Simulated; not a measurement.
C20H16MnN4: results and run times by method

C20H16MnN4 has 41 atoms, and is taken here with a charge of +3 and with spin multiplicity 7, which need not be its ground state. A run at the PBE0-D4/def2-TZVP level (885 basis functions) finished in 13 s, on one NVIDIA H100 GPU and 2 threads of an AMD EPYC 7R13 (Zen 3). Every run below took under a minute.

Neighbour distances: Mn–N 2.10 Å, C–N 1.35 to 1.36 Å, C–C 1.39 to 1.48 Å, C–H 1.09 to 1.10 Å. Single points, computed with an electronic-structure code. Settings: def2-TZVP (885 functions); unrestricted; no search from other starts; density fitting. Each run used one NVIDIA H100 GPU and 2 threads of an AMD EPYC 7R13 (Zen 3).

Method     Energy (hartree)  Wall time  Notes
PBE-D4     −2139.82976       12 s       started from an earlier run
r²SCAN-D4  −2140.69415       11 s       started from an earlier run
PBE0-D4    −2139.90227       13 s

No ratio to PBE-D4 is drawn for r²SCAN-D4 or PBE0-D4, because of different settings or a start from an earlier run.

The PBE0-D4 run was launched with:
    dft run in.yaml --threads 2 --pin off --events-out ev --progress --plain --max-ram 22528MiB --backend cuda --devices 0, --max-vram 18GiB

Each time is the wall time of a single run on a host shared with other jobs, which makes it rough. Other jobs may have used the GPU too. The times of the program are those of a development build of December 2026. The results hold for the settings shown, and need not be converged.
